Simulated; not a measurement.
# The cost of calculations on SrMgTa3Sb

The system is a crystal of composition SrMgTa3Sb. A run at the r²SCAN level (6 atoms, 6×8×6 k mesh) finished in 36 s, on 1 thread of an Intel Xeon 6975P-C (Granite Rapids). Every run below took under five minutes.

Cell: 6 atoms, space group P2/m, edges of 5.750, 4.675 and 6.019 Å, angles of 90°, 115.7° and 90°, 24.31 Å³ per atom. Single points with forces and stress, run with an electronic-structure code. Settings: a 6×8×6 k mesh; no spin polarisation. Each run used 1 thread of an Intel Xeon 6975P-C (Granite Rapids).
- PBE (plane waves to 420 eV with PAW; also bands on a path, DOS, Bader charges, populations and fields on a grid): 2.0 min; no gap, pressure 0.0 GPa, largest force 0.002 eV/Å
- r²SCAN (plane waves to 500 eV with PAW): 36 s; no gap, pressure −1.2 GPa, largest force 0.119 eV/Å

No ratio is drawn from the two times, since the runs differ in settings.

The r²SCAN run was launched with `dft run input.yaml --threads 1 --pin off --max-ram 2560MiB --backend cpu --events-out ev --progress --plain --runs-dir out`.

Each time is the wall time of a single run on a host shared with other jobs, which makes it rough. The times of the program are those of a development build of December 2026. Results belong to these settings; their convergence is not shown here.
